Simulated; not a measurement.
# What PBE and r²SCAN cost for Ba2Pb

The system is a crystal of composition Ba2Pb. A relaxation of cell and atoms at the r²SCAN level (3 atoms, 6×6×6 k mesh) took 1.9 min, on 1 thread of an Arm Neoverse V1. Every run below took under five minutes.

Starting cell: 3 atoms, space group I4/mmm, edges of 6.789 Å, angles of 138.6°, 138.6° and 59.9°, 45.08 Å³ per atom. Relaxations of cell and atoms, run with an electronic-structure code. Settings: a 6×6×6 k mesh; no spin polarisation.

| Method | Basis | Relaxed volume (Å³/atom) | Gap (eV) | Wall time | Hardware |
| --- | --- | --- | --- | --- | --- |
| PBE | PAW, 420 eV | 41.69 | none | 30 s | 1 thread, Arm Neoverse V2 |
| r²SCAN | PAW, 500 eV | 40.99 | none | 1.9 min | 1 thread, Arm Neoverse V1 |

No ratio is drawn from the two times, since the runs differ in hardware and settings.

The r²SCAN run was launched with `dft run input.yaml --threads 1 --pin off --max-ram 3072MiB --backend cpu --events-out ev --progress --plain --runs-dir out`.

Times are wall-clock times, each measured once on a shared host, where other jobs can slow it. The program was a development build of December 2026, and later builds may differ in speed. Results belong to these settings; their convergence is not shown here.
